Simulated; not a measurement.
# The cost of calculations on Ba3P2

The system is a crystal of composition Ba3P2. A run at the r²SCAN level (5 atoms, 6×6×6 k mesh) needed 30 s, on 1 thread of an Intel Xeon Platinum 8375C (Ice Lake). Every run below took under five minutes.

Starting cell: 5 atoms, space group R-3m, edges of 6.768 Å, angles of 50.1°, 33.62 Å³ per atom. Relaxation of cell and atoms, computed with an electronic-structure code. Settings: plane waves to 420 eV with PAW; a 4×4×4 k mesh; no spin polarisation. PBE took 65 s on 1 thread of an Intel Xeon Platinum 8375C (Ice Lake). Result: relaxed volume 42.07 Å³/atom, gap 0.80 eV.

Another cell: 5 atoms, space group R-3m, edges of 12.148 Å, angles of 22.6°, 46.60 Å³ per atom. Single point with forces and stress, run with an electronic-structure code. Settings: plane waves to 500 eV with PAW; a 6×6×6 k mesh; no spin polarisation. r²SCAN took 30 s on 1 thread of an Intel Xeon Platinum 8375C (Ice Lake). Result: no gap, pressure 0.1 GPa, largest force 0.028 eV/Å.

The r²SCAN run was launched with `dft run input.yaml --threads 1 --pin off --max-ram 2560MiB --backend cpu --events-out ev --progress --plain --runs-dir out`.

Times are wall-clock times, each measured once on a host shared with other jobs, which makes it rough. The program was a development build of December 2026, and later builds may differ in speed. Gaps are read on the k mesh, which can miss the band edges. The results hold for the settings shown, and need not be converged.
